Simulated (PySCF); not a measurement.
# How long does PBE0 take for C3H14AlGeNO?

C3H14AlGeNO (SMILES C[N+](C)(C)[AlH2-][O][GeH3]) has 21 atoms, and is taken here as neutral and with spin multiplicity 1. An NMR calculation at the PBE0/pcSseg-1 level (220 basis functions) needed 1.8 min in PySCF, on 1 thread of an Arm Neoverse N1.

Neighbour distances include: Ge–O 1.75 Å, Al–O 1.74 Å, Al–N 2.06 Å, C–N 1.47 Å. NMR calculations, computed with PySCF 2.14.0 (with in-house routines). Settings: pcSseg-1 (220 functions); density fitting. Each run used 1 thread of an Arm Neoverse N1.

| Method | Mean C shielding (ppm) | Mean H shielding (ppm) | HOMO–LUMO gap (eV) | Wall time | Notes |
| --- | --- | --- | --- | --- | --- |
| KT2 | 136.3 | 27.86 | 5.38 | 1.7 min |  |
| PBE0 | 138.4 | 28.05 | 7.65 | 1.8 min | also field gradients and fields on a grid |

No cost ratio is given, since the runs differ in settings.

Times are wall-clock times, each measured once on a host shared with other jobs, which makes it rough. The results hold for the settings shown, and need not be converged.
